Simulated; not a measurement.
# How long does r²SCAN take for CHClGeIn?

CHClGeIn (SMILES [CH]1[Cl]->[In][Ge]1) has 5 atoms, and is taken here as neutral and with spin multiplicity 2. A run at the r²SCAN-D4/def2-SVP level (95 basis functions) took 2.4 s, on 2 threads of an Intel Xeon 6975P-C (Granite Rapids). Every run below took under ten seconds.

Neighbour distances include: In–Ge 2.83 Å, In–Cl 2.66 Å, Ge–C 1.84 Å, C–Cl 1.82 Å. Single points, run with an electronic-structure code. Settings: unrestricted. Hardware for each run: 2 threads of an Intel Xeon 6975P-C (Granite Rapids).

| Method | Basis | Energy (hartree) | Wall time | Notes |
| --- | --- | --- | --- | --- |
| r²SCAN-D4 | def2-SVP (95 functions) | −2765.58840 | 2.4 s | no search from other starts; core potential |
| HF | STO-3G (60 functions) | −8227.10635 | 4.8 s |  |

No cost ratio is given, since the runs differ in settings. ⟨S²⟩ of the unrestricted determinant reaches 1.42, against 0.75 for a pure spin state.

The r²SCAN-D4/def2-SVP run was launched with `dft run input.yaml --threads 2 --pin off --max-ram 4350MiB --events-out events.jsonl --progress --plain --runs-dir runs`.

Each time is the wall time of a single run on a host shared with other jobs, which makes it rough. The times of the program are those of a development build of December 2026. Unless noted, its times include a search for a lower state from other starts. Results belong to these settings; their convergence is not shown here.
